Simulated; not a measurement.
# How long does PBE0 take for C6H16Si?

C6H16Si has 23 atoms, and is taken here with a charge of +1 and with spin multiplicity 2. A run at the PBE0-D4/def2-TZVP level (319 basis functions) finished in 1.9 min, on 4 threads of an Intel Xeon at 2.5 GHz. Every run below took under five minutes.

Neighbour distances: Si–C 1.89 to 1.90 Å, C–C 1.53 to 1.54 Å, Si–H 1.51 Å, C–H 1.11 Å. Single points, run with an electronic-structure code. Settings: def2-TZVP (319 functions); unrestricted; no search from other starts. Each run used 4 threads of an Intel Xeon at 2.5 GHz.
- PBE-D4 (started from an earlier run): 39 s; energy −527.05923 hartree
- PBE0-D4: 1.9 min; energy −527.12397 hartree
- ωB97X-V (started from an earlier run): 1.8 min; energy −527.41393 hartree

No ratio to PBE-D4 is drawn for PBE0-D4 or ωB97X-V, because of different settings or a start from an earlier run.

The PBE0-D4 run was launched with `dft run in.yaml --threads 4 --pin off --events-out ev --progress --plain --max-ram 4787MiB`.

Times are wall-clock times, each measured once on a host shared with other jobs, which makes it rough. The program was a development build of December 2026, and later builds may differ in speed. Results belong to these settings; their convergence is not shown here.
